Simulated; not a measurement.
# CH8BNSi: results and run times by method

CH8BNSi has 12 atoms, and is taken here as neutral and with spin multiplicity 1. A run at the CCSD(T)/def2-TZVPP level (247 basis functions) took 9.1 min, on 2 threads of an Arm Neoverse V1. Every run below took under ten minutes.

Neighbour distances include: Si–N 1.87 Å, Si–C 1.87 Å, B–Si 1.96 Å, B–N 1.62 Å. Single points, computed with an electronic-structure code. Each run used 2 threads of an Arm Neoverse V1.

| Method | Basis | Energy (hartree) | Correlation energy (hartree) | HOMO–LUMO gap (eV) | Dipole (D) | Wall time | Notes |
| --- | --- | --- | --- | --- | --- | --- | --- |
| BLYP-D4 | def2-TZVPP (247 functions) | −412.02628 | – | 4.42 | – | 3.5 s |  |
| revPBE-D4 | def2-TZVPP (247 functions) | −412.00818 | – | 4.49 | – | 3.2 s |  |
| B97M-V | def2-TZVPP (247 functions) | −412.01058 | – | 4.88 | – | 14 s |  |
| r²SCAN-D4 | def2-TZVPP (247 functions) | −411.98041 | – | 4.98 | 3.31 | 7.0 s | also forces |
| BHLYP-D4 | def2-TZVPP (247 functions) | −412.01384 | – | 8.14 | – | 4.4 s |  |
| HSE06-D4 | def2-TZVPP (247 functions) | −411.79797 | – | 5.60 | – | 4.7 s |  |
| PBE0-D4 | def2-TZVPP (247 functions) | −411.81296 | – | 6.37 | – | 4.3 s |  |
| B2PLYP | def2-TZVPP (247 functions) | −411.84305 | – | – | – | 8.0 s | 8 frozen orbitals |
| MP2 | def2-QZVPP (481 functions) | −411.34533 | −0.68374 | – | – | 34 s | 8 frozen orbitals |
| RPA@PBE | def2-TZVPP (247 functions) | −411.71732 | −1.11437 | – | – | 8.0 s | 8 frozen orbitals |
| CCSD(T) | def2-TZVPP (247 functions) | −411.36415 | −0.71735 | – | – | 9.1 min | 8 frozen orbitals |

At the same numerical settings on the same kind of machine, B2PLYP/def2-TZVPP took about 2.3 times as long as BLYP-D4/def2-TZVPP, RPA@PBE/def2-TZVPP about 2.3 times and CCSD(T)/def2-TZVPP about 160 times. No ratio to BLYP-D4/def2-TZVPP is drawn for r²SCAN-D4/def2-TZVPP or MP2/def2-QZVPP, since the runs differ in settings.

The CCSD(T)/def2-TZVPP run was launched with `dft run in.yaml --threads 2 --pin off --events-out ev --progress --plain --max-ram 4352MiB`.

Times are wall-clock times, each measured once on a shared host, where other jobs can slow it. The program was a development build of December 2026, and later builds may differ in speed. Unless noted, its times include a search for a lower state from other starts. Results belong to these settings; their convergence is not shown here.
